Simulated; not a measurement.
# The cost of calculations on NSO

NSO has 3 atoms, and is taken here as neutral and with spin multiplicity 6, which need not be its ground state. A run at the CCSD(T)/def2-QZVPP level (184 basis functions) finished in 22 s, on 4 threads of an Arm Neoverse V2. Every run below took under a minute.

Neighbour distances: S–O 1.67 Å, N–O 1.33 Å. Single points, run with an electronic-structure code.

| Method | Basis | Energy (hartree) | Correlation energy (hartree) | Wall time | Hardware | Notes |
| --- | --- | --- | --- | --- | --- | --- |
| PBE | cc-pVDZ (46 functions) | −527.53716 | – | 0.84 s | 1 thread, AMD EPYC 7B13 (Zen 3) | unrestricted |
| r²SCAN | cc-pVDZ (46 functions) | −527.75842 | – | 2.0 s | 1 thread, AMD EPYC 7B13 (Zen 3) | unrestricted |
| HF | cc-pVDZ (46 functions) | −526.59186 | – | 0.36 s | 1 thread, AMD EPYC 7B13 (Zen 3) | unrestricted |
| B3LYP | cc-pVDZ (46 functions) | −527.85359 | – | 1.2 s | 1 thread, AMD EPYC 7B13 (Zen 3) | unrestricted |
| PBE0 | cc-pVDZ (46 functions) | −527.56605 | – | 1.1 s | 1 thread, AMD EPYC 7B13 (Zen 3) | unrestricted |
| ωB97M-V | cc-pVDZ (46 functions) | −527.77686 | – | 4.5 s | 1 thread, AMD EPYC 7B13 (Zen 3) | unrestricted |
| B2PLYP | cc-pVDZ (46 functions) | −527.59145 | – | 1.5 s | 1 thread, AMD EPYC 7B13 (Zen 3) | 7 frozen orbitals; unrestricted |
| MP2 | cc-pVDZ (46 functions) | −526.97900 | −0.38714 | 0.75 s | 1 thread, AMD EPYC 7B13 (Zen 3) | no frozen orbitals; unrestricted |
| RPA@PBE | cc-pVDZ (46 functions) | −527.18081 | −0.62576 | 1.1 s | 1 thread, AMD EPYC 7B13 (Zen 3) | 7 frozen orbitals; unrestricted |
| SC-NEVPT2(7,9) | 6-31G (31 functions) | −526.67715 | – | 2.5 s | 1 thread, AMD EPYC 7B13 (Zen 3) | frozen core; restricted open-shell |
| CCSD(T) | cc-pVDZ (46 functions) | −527.01055 | −0.41870 | 1.8 s | 1 thread, AMD EPYC 7B13 (Zen 3) | 7 frozen orbitals; unrestricted |
| CCSD(T) | def2-TZVPP (104 functions) | −527.20218 | −0.54493 | 4.0 s | 1 × NVIDIA H100 + 2 threads, AMD EPYC 7R13 (Zen 3) | 7 frozen orbitals; unrestricted |
| CCSD(T) | def2-QZVPP (184 functions) | −527.26070 | −0.58556 | 22 s | 4 threads, Arm Neoverse V2 | 7 frozen orbitals; unrestricted |
| CCSDT(Q) | cc-pVDZ (46 functions) | −527.01276 | −0.42089 | 48 s | 1 thread, AMD EPYC 7B13 (Zen 3) | 7 frozen orbitals; unrestricted |

No ratio to PBE/cc-pVDZ is drawn for the higher levels, because of different hardware or settings or searches for a lower state. CCSDT(Q)/cc-pVDZ lies 2.21 millihartree below CCSD(T)/cc-pVDZ. A busy host probably lengthened the run of CCSD(T)/def2-TZVPP.

The CCSD(T)/def2-QZVPP run was launched with `dft run in.yaml --threads 4 --pin off --events-out ev --progress --plain --max-ram 9574MiB`.

Each time is the wall time of a single run on a host shared with other jobs, which makes it rough. Other jobs may have used the GPU too. The times of the program are those of a development build of December 2026. Unless noted, its times include a search for a lower state from other starts. Results belong to these settings; their convergence is not shown here.
